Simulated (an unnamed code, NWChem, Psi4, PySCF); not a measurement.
# The cost of calculations on CH3O

CH3O (SMILES [CH2]O) has 5 atoms, and is taken here as neutral and with spin multiplicity 4, which need not be its ground state. A run at the CCSD(T)/def2-TZVPP level (104 basis functions) needed 69 s in the unnamed code, on 1 thread of an Arm Neoverse V1.

Neighbour distances: C–O 1.36 Å, O–H 0.96 Å, C–H 1.08 Å. Single points, run with the unnamed code. Settings: unrestricted.

| Method | Basis | Energy (hartree) | Correlation energy (hartree) | Wall time | Hardware | Notes |
| --- | --- | --- | --- | --- | --- | --- |
| BLYP | def2-TZVPP (104 functions) | −114.76912 | – | 7.5 s | 1 thread, Arm Neoverse V1 |  |
| revPBE | def2-TZVPP (104 functions) | −114.76754 | – | 8.1 s | 1 thread, Arm Neoverse V1 |  |
| r²SCAN | def2-TZVPP (104 functions) | −114.73880 | – | 12 s | 1 thread, Arm Neoverse V1 |  |
| HF | def2-TZVPP (104 functions) | −114.19248 | – | 4.8 s | 1 thread, Arm Neoverse V1 |  |
| B3LYP | def2-TZVPP (104 functions) | −114.79889 | – | 11 s | 1 thread, Arm Neoverse V1 |  |
| PBE0 | def2-TZVPP (104 functions) | −114.66621 | – | 9.3 s | 1 thread, Arm Neoverse V1 |  |
| ωB97M-V | def2-TZVPP (104 functions) | −114.73516 | – | 71 s | 1 thread, Arm Neoverse V1 |  |
| PBE-QIDH | def2-TZVPP (104 functions) | −114.64017 | – | 11 s | 1 thread, Arm Neoverse V1 | 2 frozen orbitals |
| MP2 | def2-TZVPP (104 functions) | −114.52434 | −0.33186 | 3.9 s | 1 thread, Arm Neoverse V1 | 2 frozen orbitals |
| RPA@PBE | def2-TZVPP (104 functions) | −114.76361 | −0.64385 | 14 s | 1 thread, Arm Neoverse V1 | 2 frozen orbitals |
| CCSD(T) | def2-TZVPP (104 functions) | −114.56768 | −0.37520 | 69 s | 1 thread, Arm Neoverse V1 | 2 frozen orbitals |
| CCSDT | STO-3G (13 functions) | −112.56656 | −0.07656 | 0.42 s | 1 thread, Arm Neoverse V2 | 2 frozen orbitals |
| CCSDT(Q) | STO-3G (13 functions) | −112.56658 | −0.07658 | 0.60 s | 1 thread, Arm Neoverse V2 | 2 frozen orbitals |
| CCSDTQ | STO-3G (13 functions) | −112.56658 | −0.07659 | 23 s | 1 thread, Arm Neoverse V2 | 2 frozen orbitals |
| full CI | STO-3G (13 functions) | −112.56656 | – | 0.64 s | 1 thread, Arm Neoverse V2 | 2 frozen orbitals |

No ratio to BLYP/def2-TZVPP is drawn for the higher levels, because of different hardware or settings or searches for a lower state. MP2/def2-TZVPP gives 88 % of the correlation energy of CCSD(T)/def2-TZVPP. The T1 diagnostic reaches 0.050, so coupled cluster is less dependable here than usual.

The geometry is the same as above. Single points, run with Psi4 1.11. Settings: def2-TZVPP (104 functions); unrestricted.

| Method | Energy (hartree) | Correlation energy (hartree) | Dipole (D) | Hardware | Notes |
| --- | --- | --- | --- | --- | --- |
| revPBE | −114.76754 | – | 3.74 | 1 thread, AMD EPYC 7R43 (Zen 3) | also forces |
| r²SCAN | −114.73880 | – | 3.81 | 1 thread, AMD EPYC 7R43 (Zen 3) | also forces |
| HF | −114.14909 | – | 4.57 | 1 thread, Intel Xeon 6975P-C (Granite Rapids) | also forces |
| HSE06 | −114.67742 | – | 3.65 | 1 thread, AMD EPYC 7R43 (Zen 3) | also forces |
| B2PLYP | −114.69839 | – | – | 1 thread, AMD EPYC 7R43 (Zen 3) | 2 frozen orbitals; density fitting for correlation |
| MP2 | −114.49555 | −0.34646 | – | 1 thread, Intel Xeon 6975P-C (Granite Rapids) | 2 frozen orbitals |
| MP3 | −114.51873 | −0.36964 | – | 1 thread, Intel Xeon Platinum 8488C (Sapphire Rapids) | 2 frozen orbitals |

The geometry is the same as above. Single points, computed with PySCF 2.14.0. Settings: STO-3G (13 functions); unrestricted.

| Method | Energy (hartree) | Correlation energy (hartree) | Dipole (D) | Hardware | Notes |
| --- | --- | --- | --- | --- | --- |
| PBE | −112.92103 | – | 0.24 | 1 thread, Arm Neoverse V1 |  |
| r²SCAN | −113.01916 | – | 0.25 | 1 thread, Arm Neoverse V1 |  |
| HF | −112.48999 | – | 0.77 | 1 thread, Arm Neoverse V2 |  |
| B3LYP | −113.05835 | – | 0.29 | 1 thread, Arm Neoverse V1 |  |
| B2PLYP | −112.88769 | – | – | 1 thread, Arm Neoverse V1 | 2 frozen orbitals |
| MP2 | −112.53996 | −0.04996 | – | 1 thread, Arm Neoverse V1 | 2 frozen orbitals |
| CISD | −112.56350 | −0.07351 | – | 1 thread, Arm Neoverse V1 | 2 frozen orbitals |
| CCSD(T) | −112.56628 | −0.07629 | – | 1 thread, Arm Neoverse V1 | 2 frozen orbitals |
| CCSDT | −112.56656 | −0.07656 | – | 1 thread, Arm Neoverse V1 | 2 frozen orbitals |

CCSDT lies 0.28 millihartree below CCSD(T).

The geometry is the same as above. Single points, run with NWChem 7.3.0. Settings: def2-TZVPP (104 functions); unrestricted.

| Method | Energy (hartree) | Correlation energy (hartree) | Dipole (D) | Hardware | Notes |
| --- | --- | --- | --- | --- | --- |
| PBE | −114.66568 | – | 3.66 | 1 thread, Intel Xeon Platinum 8375C (Ice Lake) |  |
| r²SCAN | −114.73879 | – | 3.81 | 1 thread, Intel Xeon Platinum 8375C (Ice Lake) |  |
| HF | −114.19248 | – | 4.28 | 1 thread, Intel Xeon Platinum 8488C (Sapphire Rapids) |  |
| PBE0 | −114.66621 | – | 3.69 | 1 thread, Intel Xeon Platinum 8375C (Ice Lake) |  |
| B2PLYP | −114.69840 | – | – | 1 thread, Intel Xeon Platinum 8488C (Sapphire Rapids) | 2 frozen orbitals |
| MP2 | −114.52434 | −0.33186 | – | 1 thread, Intel Xeon Platinum 8488C (Sapphire Rapids) | 2 frozen orbitals |

The CCSD(T)/def2-TZVPP run was launched with `dft run run.yaml --threads 1 --pin off --max-ram 3480MiB --events-out events.jsonl --progress --plain --runs-dir runs`.

Each time is the wall time of a single run on a host shared with other jobs, which makes it rough. The times of the unnamed code are those of a development build of December 2026. Unless noted, its times include a search for a lower state from other starts. The results hold for the settings shown, and need not be converged.
